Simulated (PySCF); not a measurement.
# How long does TPSSh take for C2N2Sm?

C2N2Sm has 5 atoms, and is taken here with a charge of +1 and with spin multiplicity 1. A run at the TPSSh level (89 basis functions) took 4.8 s in PySCF, on 2 threads of an Arm Neoverse V2, building on an earlier run.

Neighbour distances: Sm–C 2.30 Å, C–N 1.17 Å. Single points with forces, run with PySCF 2.14.0. Settings: Sm lcecp-1-SVP with ECP51, C def2-SVP, N def2-SVP (89 functions); density fitting; 5 f electrons in the core, outside the multiplicity; started from an earlier run. Hardware for each run: 2 threads of an Arm Neoverse V2.
- revPBE: 3.4 s; energy −219.98593 hartree, HOMO–LUMO gap 3.25 eV
- TPSSh: 4.8 s; energy −219.99150 hartree, HOMO–LUMO gap 4.48 eV

No ratio is drawn from the two times, because of a start from an earlier run.

The TPSSh run was launched with `OMP_NUM_THREADS=2 python run.py`.

Each time is the wall time of a single run on a host shared with other jobs, which makes it rough. Results belong to these settings; their convergence is not shown here.
